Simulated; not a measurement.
# LiAlSiH4: results and run times by method

LiAlSiH4 has 7 atoms, and is taken here as neutral and with spin multiplicity 1. A run at the CCSD(T)/def2-TZVPP level (159 basis functions) took 14 s, on 2 threads of an Arm Neoverse V1. Every run below took under a minute.

Neighbour distances include: Al–Si 2.35 Å, Li–Si 2.37 Å, Li–Al 2.64 Å, Si–H 1.49 to 1.55 Å. Single points, run with an electronic-structure code. Settings: def2-TZVPP (159 functions). Hardware for each run: 2 threads of an Arm Neoverse V1.

| Method | Energy (hartree) | Correlation energy (hartree) | HOMO–LUMO gap (eV) | Wall time | Notes |
| --- | --- | --- | --- | --- | --- |
| PBE-D4 | −541.52422 | – | – | 1.9 s |  |
| r²SCAN-D4 | −541.77630 | – | – | 4.3 s |  |
| B3LYP-D4 | −541.90017 | – | – | 2.6 s |  |
| PBE0-D4 | −541.58061 | – | 3.98 | 2.4 s |  |
| ωB97M-V | −541.77258 | – | – | 9.5 s |  |
| CCSD(T) | −540.92953 | −0.32087 | – | 14 s | 10 frozen orbitals |

At the same numerical settings on the same kind of machine, r²SCAN-D4 took about 2.3 times as long as PBE-D4, ωB97M-V about 5.1 times and CCSD(T) about 7.5 times.

The CCSD(T) run was launched with `dft run in.yaml --threads 2 --pin off --events-out ev --progress --plain --max-ram 4352MiB`.

Each time is the wall time of a single run on a shared host, where other jobs can slow it. The times of the program are those of a development build of December 2026. Unless noted, its times include a search for a lower state from other starts. The results hold for the settings shown, and need not be converged.
